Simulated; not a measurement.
How long does CCSD(T) take for Al2S?

Al2S has 3 atoms, and is taken here with a charge of +1 and with spin multiplicity 2. A run at the CCSD(T)/def2-QZVPP level (210 basis functions) finished in 70 s, on 4 threads of an Arm Neoverse V2. Every run below took under five minutes.

Neighbour distances: Al–S 2.17 to 2.19 Å. Single points, run with an electronic-structure code.

Method          Basis                       Energy (hartree)  Correlation energy (hartree)  Wall time  Hardware                                            Notes
BLYP            cc-pVDZ (54 functions)      −882.83468        –                             3.9 s      1 thread, Arm Neoverse V1                           unrestricted
PBE             cc-pVDZ (54 functions)      −882.37680        –                             3.8 s      1 thread, Arm Neoverse V1                           unrestricted
r²SCAN          cc-pVDZ (54 functions)      −882.72845        –                             6.5 s      1 thread, Arm Neoverse V1                           unrestricted; also forces
HF              cc-pVDZ (54 functions)      −881.16275        –                             2.0 s      1 thread, Arm Neoverse V1                           unrestricted
B3LYP           cc-pVDZ (54 functions)      −882.87221        –                             2.8 s      1 thread, Arm Neoverse V1                           unrestricted
ωB97M-V         cc-pVDZ (54 functions)      −882.77214        –                             17 s       1 thread, Arm Neoverse V1                           unrestricted; also forces
ωB97X-V         cc-pVDZ (54 functions)      −882.65188        –                             14 s       1 thread, Arm Neoverse V1                           unrestricted
B2PLYP          cc-pVDZ (54 functions)      −882.44400        –                             7.0 s      1 thread, Arm Neoverse V1                           15 frozen orbitals; unrestricted
MP2             cc-pVDZ (54 functions)      −881.36065        −0.20329                      3.1 s      1 thread, Arm Neoverse V1                           15 frozen orbitals; restricted open-shell
RPA@PBE         cc-pVDZ (54 functions)      −881.51544        −0.37621                      5.5 s      1 thread, Arm Neoverse V1                           15 frozen orbitals; unrestricted
SC-NEVPT2(5,5)  cc-pVDZ (54 functions)      −881.35816        –                             2.3 s      1 thread, Arm Neoverse V1                           frozen core; restricted open-shell; no search from other starts; also forces
CCSD(T)         cc-pVDZ (54 functions)      −881.40402        −0.24127                      11 s       1 thread, Arm Neoverse V1                           15 frozen orbitals; unrestricted; also forces
CCSD(T)         def2-TZVPP (126 functions)  −881.48259        −0.30268                      21 s       1 × NVIDIA H100 + 2 threads, AMD EPYC 7R13 (Zen 3)  15 frozen orbitals; unrestricted
CCSD(T)         def2-QZVPP (210 functions)  −881.52662        −0.32345                      70 s       4 threads, Arm Neoverse V2                          15 frozen orbitals; unrestricted
CCSDT(Q)        cc-pVDZ (54 functions)      −881.40670        −0.24395                      36 s       1 thread, Arm Neoverse V1                           15 frozen orbitals; unrestricted

No ratio to PBE/cc-pVDZ is drawn for the higher levels, because of different hardware or settings or searches for a lower state. CCSDT(Q)/cc-pVDZ lies 2.68 millihartree below CCSD(T)/cc-pVDZ.

The CCSD(T)/def2-QZVPP run was launched with:
    dft run in.yaml --threads 4 --pin off --events-out ev --progress --plain --max-ram 9574MiB

Times are wall-clock times, each measured once on a host shared with other jobs, which makes it rough. Other jobs may have used the GPU too. The times of the program are those of a development build of December 2026. Unless noted, its times include a search for a lower state from other starts. Results belong to these settings; their convergence is not shown here.
